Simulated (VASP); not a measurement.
# Timings for SbP2: PBE and r²SCAN

The system is a crystal of composition SbP2. A run at the r²SCAN level (3 atoms, 8×8×8 k mesh) finished in 81 s in VASP, with 1 MPI rank on an AMD EPYC 7R13 (Zen 3). Every run below took under five minutes.

Starting cell: 3 atoms, space group Fm-3m, edges of 4.602 Å, angles of 60°, 22.97 Å³ per atom. Relaxation of cell and atoms, computed with VASP 6.6.1. Settings: plane waves to 600 eV with PAW (P, Sb); a 12×12×12 k mesh; no spin polarisation. PBE took 1.8 min with 1 MPI rank on an AMD EPYC (Zen 5). Result: relaxed volume 22.75 Å³/atom, no gap.

Another cell: 3 atoms, space group Fm-3m, edges of 4.275 Å, angles of 60°, 18.41 Å³ per atom. Single point, computed with VASP 6.6.1. Settings: plane waves to 550 eV with PAW (P, Sb); an 8×8×8 k mesh; no spin polarisation. r²SCAN took 81 s with 1 MPI rank on an AMD EPYC 7R13 (Zen 3). Result: no gap, pressure 20.2 GPa.

The time of r²SCAN includes a first step with PBE, which took 16 s.

Each step of the r²SCAN run was launched with `mpirun -np 1 vasp_std > vasp.out`.

Each time is the wall time of a single run on a host shared with other jobs, which makes it rough. The results hold for the settings shown, and need not be converged.
